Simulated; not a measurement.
C2H4OS at 6 levels of theory: results, times and hardware

C2H4OS has 8 atoms, and is taken here as neutral and with spin multiplicity 1. A run at the CCSD(T)/def2-TZVPP level (191 basis functions) finished in 64 s, on 2 threads of an Arm Neoverse V2. Every run below took under five minutes.

Neighbour distances include: C–S 1.68 Å, C–C 1.20 Å, S–H 1.35 Å, O–H 0.96 Å. No bond of normal length joins C2H2S and H2O, which come within 2.44 Å. Single points, computed with an electronic-structure code. Settings: def2-TZVPP (191 functions). Each one ran with 2 threads of an Arm Neoverse V2.

Method     Energy (hartree)  Correlation energy (hartree)  HOMO–LUMO gap (eV)  Wall time  Notes
PBE-D4     −551.68432        –                             –                   1.9 s
r²SCAN-D4  −551.91964        –                             –                   3.9 s
B3LYP-D4   −552.06562        –                             –                   2.8 s
PBE0-D4    −551.71810        –                             6.69                2.6 s
ωB97M-V    −551.95227        –                             –                   8.0 s
CCSD(T)    −551.26410        −0.80647                      –                   64 s       8 frozen orbitals

On like hardware and at like settings, r²SCAN-D4 took about 2.1 times as long as PBE-D4, ωB97M-V about 4.3 times and CCSD(T) about 35 times.

The CCSD(T) run was launched with:
    dft run in.yaml --threads 2 --pin off --events-out ev --progress --plain --max-ram 4352MiB

Times are wall-clock times, each measured once on a host shared with other jobs, which makes it rough. The times of the program are those of a development build of December 2026. Unless noted, its times include a search for a lower state from other starts. Results belong to these settings; their convergence is not shown here.
